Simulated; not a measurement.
# CH8N3OTa at 11 levels of theory: results, times and hardware

CH8N3OTa (SMILES C[O][Ta](=[NH])([NH2])[NH2]) has 14 atoms, and is taken here as neutral and with spin multiplicity 1. A run at the CCSD(T)/def2-SVP level (142 basis functions) finished in 13 s, on 4 threads of an Intel Xeon 6975P-C (Granite Rapids). Every run below took under a minute.

Neighbour distances include: Ta–O 1.90 Å, Ta–N 1.77 to 2.00 Å, C–O 1.39 Å, N–H 1.01 Å. Single points, run with an electronic-structure code. Settings: core potential. Each run used 4 threads of an Intel Xeon 6975P-C (Granite Rapids).

| Method | Basis | Energy (hartree) | Correlation energy (hartree) | HOMO–LUMO gap (eV) | Dipole (D) | Wall time | Notes |
| --- | --- | --- | --- | --- | --- | --- | --- |
| LDA | def2-TZVPP (323 functions) | −337.33526 | – | 5.00 | – | 1.8 s |  |
| revPBE-D4 | def2-TZVPP (323 functions) | −339.71635 | – | 5.02 | – | 2.8 s |  |
| B97M-V | def2-TZVPP (323 functions) | −339.66247 | – | 5.43 | – | 8.0 s |  |
| r²SCAN-D4 | def2-TZVPP (323 functions) | −339.59374 | – | 5.57 | 1.22 | 4.5 s | also forces |
| HSE06-D4 | def2-TZVPP (323 functions) | −339.36663 | – | 6.35 | – | 3.3 s |  |
| PBE0-D4 | def2-TZVPP (323 functions) | −339.38243 | – | 7.11 | – | 3.2 s |  |
| ωB97X-V | def2-TZVPP (323 functions) | −339.58469 | – | 11.18 | – | 7.5 s |  |
| PBE-QIDH | def2-TZVPP (323 functions) | −339.24752 | – | – | – | 6.5 s | 5 frozen orbitals |
| MP2 | def2-TZVPP (323 functions) | −338.87735 | −1.47376 | – | – | 4.3 s | 5 frozen orbitals |
| RPA@PBE | def2-TZVPP (323 functions) | −339.56595 | −2.25059 | – | – | 8.5 s | 5 frozen orbitals |
| CCSD(T) | def2-SVP (142 functions) | −338.24875 | −1.21031 | – | – | 13 s | 5 frozen orbitals |

With matching settings and hardware, PBE-QIDH/def2-TZVPP took about 3.7 times as long as LDA/def2-TZVPP, MP2/def2-TZVPP about 2.5 times and RPA@PBE/def2-TZVPP about 4.9 times. No ratio to LDA/def2-TZVPP is drawn for r²SCAN-D4/def2-TZVPP or CCSD(T)/def2-SVP, since the runs differ in settings.

The CCSD(T)/def2-SVP run was launched with `dft run in.yaml --threads 4 --pin off --events-out ev --progress --plain --max-ram 11315MiB`.

Each time is the wall time of a single run on a shared host, where other jobs can slow it. The program was a development build of December 2026, and later builds may differ in speed. Unless noted, its times include a search for a lower state from other starts. Results belong to these settings; their convergence is not shown here.
